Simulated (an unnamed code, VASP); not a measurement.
# LuSbO4 at 2 levels of theory: results, times and hardware

The system is a periodic cell of composition LuSbO4. A run at the r²SCAN level (24 atoms, 3×4×3 k mesh) needed 80 s in the unnamed code, on 1 thread of an Intel Xeon 6975P-C (Granite Rapids).

Cell: 24 atoms, space group P2_1/c, edges of 7.504, 5.238 and 7.385 Å, angles of 90°, 98.4° and 90°, 11.96 Å³ per atom. Single points with forces and stress, computed with the unnamed code. Settings: no spin polarisation.
- PBE (plane waves to 420 eV with PAW; 4×4×4 mesh): 18 s on 4 threads of an Intel Xeon Platinum 8488C (Sapphire Rapids); gap 2.62 eV, pressure 9.8 GPa, largest force 0.228 eV/Å
- r²SCAN (plane waves to 500 eV with PAW; 3×4×3 mesh; also populations and field gradients): 80 s on 1 thread of an Intel Xeon 6975P-C (Granite Rapids); gap 3.17 eV, pressure 2.7 GPa, largest force 0.287 eV/Å

No cost ratio is given, since the runs differ in hardware and settings.

The cell is the same as above. Single point with forces, stress and field gradients, computed with VASP 6.6.1. Settings: plane waves to 580 eV with PAW (Lu, O, Sb); a 3×4×3 k mesh; no spin polarisation. r²SCAN result: gap 3.09 eV, pressure 3.5 GPa, largest force 0.350 eV/Å.

The r²SCAN (unnamed code) run was launched with `dft run input.yaml --threads 1 --pin off --max-ram 2560MiB --backend cpu --events-out ev --progress --plain --runs-dir out`.

Times are wall-clock times, each measured once on a shared host, where other jobs can slow it. The times of the unnamed code are those of a development build of December 2026. Gaps are read on the k mesh, which can miss the band edges. The results hold for the settings shown, and need not be converged.
